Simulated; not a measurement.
Cu2Sn22O48: results and run times by method

The system is a supercell of composition Cu2Sn22O48. A run at the HSE06 level (72 atoms, 1×1×1 shifted k mesh) took 43 s, on one NVIDIA GB200 GPU and 8 threads of an Arm Neoverse V2. Every run below took under a minute.

Cell: 72 atoms, edges of 9.538, 9.538 and 9.636 Å, angles of 90°, 12.18 Å³ per atom. Single point with forces, populations and analysis of states, run with an electronic-structure code. Settings: plane waves to 420 eV with PAW; a 1×1×1 shifted k mesh; spin-polarised; symmetry off. HSE06 took 43 s on one NVIDIA GB200 GPU and 8 threads of an Arm Neoverse V2. Result: gap 0.88 eV, largest force 0.267 eV/Å, net moment 2.00 μB.

Starting cell: 72 atoms, edges of 9.538, 9.538 and 9.636 Å, angles of 90°, 12.18 Å³ per atom. Its atoms' positions may differ from those above. Relaxation of the atoms, computed with an electronic-structure code. Further output: populations. Settings: plane waves to 420 eV with PAW; a 1×1×1 shifted k mesh; spin-polarised; symmetry off. PBEsol took 12 s on one NVIDIA GB200 GPU and 8 threads of an Arm Neoverse V2. Result: gap 0.10 eV, net moment 1.99 μB.

The HSE06 run was launched with:
    dft run in.yaml --threads 8 --pin off --max-ram 118750MiB --runs-dir r --events-out ev --progress --plain --backend cuda --devices 0, --max-vram 170GiB

Each time is the wall time of a single run on a host shared with other jobs, which makes it rough. Other jobs may have used the GPU too. The times of the program are those of a development build of December 2026. With spin, its times can include a search for a lower state. Gaps lie between the cell's highest filled and lowest empty level on the k mesh. The results hold for the settings shown, and need not be converged.
